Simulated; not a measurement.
# The cost of calculations on Li19

Li19 has 19 atoms, and is taken here with a charge of −1 and with spin multiplicity 1. A run at the PBE0/def2-TZVPD level (323 basis functions) took 22 s, on 4 threads of an Arm Neoverse V1, building on an earlier run. Every run below took under five minutes.

Neighbour distances: Li–Li 2.74 to 3.19 Å. Single points, computed with an electronic-structure code. Settings: def2-TZVPD (323 functions); no search from other starts; started from an earlier run. Hardware for each run: 4 threads of an Arm Neoverse V1.
- PBE (also forces): 14 s; energy −142.59333 hartree, HOMO–LUMO gap 0.19 eV
- r²SCAN: 25 s; energy −142.89867 hartree, HOMO–LUMO gap 0.25 eV
- CAM-B3LYP: 81 s; energy −142.64550 hartree, HOMO–LUMO gap 2.12 eV
- PBE0: 22 s; energy −142.65871 hartree, HOMO–LUMO gap 0.94 eV
- r²SCAN0: 32 s; energy −142.88123 hartree, HOMO–LUMO gap 0.94 eV

No ratio to PBE is drawn for the higher levels, since the runs differ in settings.

The PBE0 run was launched with `dft run in.yaml --threads 4 --pin off --events-out ev --progress --plain --max-ram 4787MiB`.

Times are wall-clock times, each measured once on a host shared with other jobs, which makes it rough. The times of the program are those of a development build of December 2026. Results belong to these settings; their convergence is not shown here.
